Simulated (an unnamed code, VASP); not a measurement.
# How long does r²SCAN take for Li2MnF5?

The system is a crystal of composition Li2MnF5. A run at the r²SCAN+U level (16 atoms, 5×5×3 k mesh) finished in 11 min in VASP, with 4 MPI ranks on an AMD EPYC 9R14 (Zen 4).

Starting cell: 16 atoms, space group C2/c, edges of 5.519, 5.519 and 7.325 Å, angles of 109.8°, 109.8° and 53.1°, 10.33 Å³ per atom. Relaxation of cell and atoms, computed with the unnamed code. Further output: populations. Settings: plane waves to 420 eV with PAW; a 4×4×4 k mesh; spin-polarised; PBE. Result: relaxed volume 11.06 Å³/atom, gap 1.25 eV.

Another cell: 16 atoms, space group C2/c, edges of 5.586, 5.586 and 7.408 Å, angles of 109.8°, 109.8° and 52.6°, 10.62 Å³ per atom. Single point with forces, stress and populations, computed with VASP 6.6.1. Settings: plane waves to 520 eV with PAW (F, Li_sv, Mn_pv); a 5×5×3 k mesh; spin-polarised. r²SCAN+U (U = 2.7 eV on Mn) took 11 min with 4 MPI ranks on an AMD EPYC 9R14 (Zen 4). Result: gap 2.25 eV, largest force 0.575 eV/Å, net moment 8.00 μB.

The forces show that the atoms are well away from equilibrium. The time of r²SCAN+U includes a first step with PBE, which took 3.3 min.

Each step of the r²SCAN+U run was launched with `mpirun -np 4 vasp_std > vasp.out`.

Each time is the wall time of a single run on a shared host, where other jobs can slow it. Gaps are read on the k mesh, which can miss the band edges. Results belong to these settings; their convergence is not shown here.
